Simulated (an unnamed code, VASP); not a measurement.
# How long does HSE06 take for W15S33?

The system is a slab of composition W15S33. A run at the HSE06 level (48 atoms, 1×1×1 k mesh) took 7.0 min in the unnamed code, on 7 threads of an Arm Neoverse V2.

Cell: 48 atoms, edges of 12.581, 12.581 and 18.000 Å, angles of 90°, 90° and 120°. Single points with forces, populations and analysis of states, run with the unnamed code. Settings: a 1×1×1 k mesh; no spin polarisation. Each one ran with 7 threads of an Arm Neoverse V2.

| Method | Basis | Gap (eV) | Largest force (eV/Å) | Wall time |
| --- | --- | --- | --- | --- |
| r²SCAN | PAW, 500 eV | 0.80 | 0.145 | 52 s |
| HSE06 | PAW, 420 eV | 1.11 | 0.192 | 7.0 min |

No cost ratio is given, since the runs differ in settings.

The cell is the same as above. Single points with forces, stress and fields on a grid, computed with VASP 6.6.1. Settings: a 1×1×1 k mesh; no spin polarisation. Each one ran with 1 MPI rank on an AMD EPYC (Zen 5).

| Method | Basis | Gap (eV) | Largest force (eV/Å) |
| --- | --- | --- | --- |
| PBEsol | PAW (S, W_sv), 400 eV | 0.75 | 0.026 |
| r²SCAN | PAW (S, W_sv), 440 eV | 0.80 | 0.158 |

r²SCAN includes a first step with PBE.

Each step of the r²SCAN (VASP) run was launched with `mpirun -np 1 vasp_gam > vasp.out`.

Each time is the wall time of a single run on a host shared with other jobs, which makes it rough. The times of the unnamed code are those of a development build of December 2026. Gaps lie between the cell's highest filled and lowest empty level on the k mesh. The results hold for the settings shown, and need not be converged.
